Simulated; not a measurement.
# What PBE and CCSD(T) cost for LiSi2H3O

LiSi2H3O has 7 atoms, and is taken here as neutral and with spin multiplicity 1. A run at the CCSD(T)/def2-TZVPP level (176 basis functions) took 45 s, on 2 threads of an Arm Neoverse V1.

Neighbour distances include: Si–Si 2.60 Å, Si–O 1.58 Å, Li–Si 2.69 to 2.74 Å, Li–O 1.72 Å. Single points, run with an electronic-structure code. Settings: def2-TZVPP (176 functions). Each one ran with 2 threads of an Arm Neoverse V1.
- PBE-D4: 2.7 s; energy −663.23639 hartree
- r²SCAN-D4: 6.5 s; energy −663.53464 hartree
- B3LYP-D4: 6.0 s; energy −663.69536 hartree
- PBE0-D4: 4.8 s; energy −663.28856 hartree, HOMO–LUMO gap 3.84 eV
- ωB97M-V: 13 s; energy −663.55940 hartree
- CCSD(T) (11 frozen orbitals): 45 s; energy −662.59107 hartree, correlation energy −0.57433 hartree

On like hardware and at like settings, r²SCAN-D4 took about 2.4 times as long as PBE-D4, ωB97M-V about 4.7 times and CCSD(T) about 17 times.

The CCSD(T) run was launched with `dft run in.yaml --threads 2 --pin off --events-out ev --progress --plain --max-ram 4352MiB`.

Each time is the wall time of a single run on a shared host, where other jobs can slow it. The program was a development build of December 2026, and later builds may differ in speed. Unless noted, its times include a search for a lower state from other starts. The results hold for the settings shown, and need not be converged.
